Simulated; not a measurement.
# How long does CCSD(T) take for CH3Al?

CH3Al (SMILES [CH2-][AlH]) has 5 atoms, and is taken here with a charge of −1 and with spin multiplicity 2. A run at the CCSD(T)/def2-SVPD level (68 basis functions) finished in 3.6 s, on 2 threads of an Intel Xeon Platinum 8488C (Sapphire Rapids). Every run below took under ten seconds.

Neighbour distances: Al–C 1.85 Å, Al–H 1.64 Å, C–H 1.09 to 1.10 Å. Single points, computed with an electronic-structure code. Settings: unrestricted. Each run used 2 threads of an Intel Xeon Platinum 8488C (Sapphire Rapids).

| Method | Basis | Energy (hartree) | Correlation energy (hartree) | Wall time | Notes |
| --- | --- | --- | --- | --- | --- |
| PBE0 | def2-TZVPD (107 functions) | −282.12964 | – | 1.9 s | also forces |
| MP2 | def2-TZVPPD (136 functions) | −281.71741 | −0.24114 | 8.1 s | 6 frozen orbitals |
| CCSD(T) | def2-SVPD (68 functions) | −281.60434 | −0.25724 | 3.6 s | 6 frozen orbitals |

No ratio to PBE0/def2-TZVPD is drawn for MP2/def2-TZVPPD or CCSD(T)/def2-SVPD, since the runs differ in settings. The highest filled level lies above zero in at least one run, where the extra charge is then held only by the finite basis. ⟨S²⟩ of the unrestricted determinant reaches 1.19, against 0.75 for a pure spin state. The T1 diagnostic reaches 0.072, so coupled cluster is less dependable here than usual.

The CCSD(T)/def2-SVPD run was launched with `dft run input.yaml --threads 2 --pin off --max-ram 4350MiB --events-out events.jsonl --progress --plain --runs-dir runs`.

Each time is the wall time of a single run on a host shared with other jobs, which makes it rough. The program was a development build of December 2026, and later builds may differ in speed. Unless noted, its times include a search for a lower state from other starts. Results belong to these settings; their convergence is not shown here.
